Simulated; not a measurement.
# The cost of calculations on Si128C127O

The system is a supercell of composition Si128C127O with a charge of +2 per cell. A run at the HSE06 level (256 atoms, 1×1×1 shifted k mesh) finished in 4.2 min, on one NVIDIA GB300 GPU and 8 threads of an Arm Neoverse V2.

Cell: 256 atoms, edges of 12.312, 10.663 and 20.152 Å, angles of 90°, 10.33 Å³ per atom. Single point with forces, populations and analysis of states, computed with an electronic-structure code. Settings: plane waves to 420 eV with PAW; a 1×1×1 shifted k mesh; no spin polarisation; symmetry off. HSE06 took 4.2 min on one NVIDIA GB300 GPU and 8 threads of an Arm Neoverse V2. Result: gap 2.86 eV, largest force 0.062 eV/Å.

Starting cell: 256 atoms, edges of 12.312, 10.663 and 20.152 Å, angles of 90°, 10.33 Å³ per atom. Its atoms' positions may differ from those above. Relaxation of the atoms, computed with an electronic-structure code. Further output: populations. Settings: plane waves to 420 eV with PAW; a 1×1×1 shifted k mesh; no spin polarisation; symmetry off. PBEsol took 22 s on one NVIDIA GB300 GPU and 8 threads of an Arm Neoverse V2. Result: gap 1.84 eV.

The HSE06 run was launched with `dft run in.yaml --threads 8 --pin off --max-ram 118750MiB --runs-dir r --events-out ev --progress --plain --backend cuda --devices 0,`.

Each time is the wall time of a single run on a shared host, where other jobs can slow it. Other jobs may have used the GPU too. The program was a development build of December 2026, and later builds may differ in speed. Gaps lie between the cell's highest filled and lowest empty level on the k mesh. The results hold for the settings shown, and need not be converged.
